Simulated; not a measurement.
# WO4: results and run times by method

WO4 has 5 atoms, and is taken here with a charge of −1 and with spin multiplicity 2. A run at the CCSD(T)/def2-SVPD level (127 basis functions) finished in 87 s, on 4 threads of an AMD EPYC 7B13 (Zen 3), building on an earlier run. Every run below took under five minutes.

Neighbour distances: W–O 1.76 to 1.88 Å, O–O 1.37 Å. Single points, computed with an electronic-structure code. Settings: unrestricted; no search from other starts; core potential; started from an earlier run. Each run used 4 threads of an AMD EPYC 7B13 (Zen 3).
- PBE-D4 (def2-TZVPD, 203 functions; also forces): 3.2 s; energy −367.98061 hartree
- r²SCAN-D4 (def2-TZVPD, 203 functions): 5.5 s; energy −368.11177 hartree
- HF (def2-TZVPD, 203 functions): 5.5 s; energy −365.96905 hartree
- PBE0-D4 (def2-TZVPD, 203 functions): 5.5 s; energy −367.86812 hartree
- ωB97M-V (def2-TZVPD, 203 functions): 24 s; energy −368.01831 hartree
- CCSD(T) (def2-SVPD, 127 functions; 4 frozen orbitals): 87 s; energy −366.76378 hartree, correlation energy −1.17713 hartree

No ratio to PBE-D4/def2-TZVPD is drawn for the higher levels, since the runs differ in settings. ⟨S²⟩ of the unrestricted determinant reaches 1.39, against 0.75 for a pure spin state.

The CCSD(T)/def2-SVPD run was launched with `dft run in.yaml --threads 4 --pin off --events-out ev --progress --plain --max-ram 4787MiB`.

Each time is the wall time of a single run on a shared host, where other jobs can slow it. The times of the program are those of a development build of December 2026. Results belong to these settings; their convergence is not shown here.
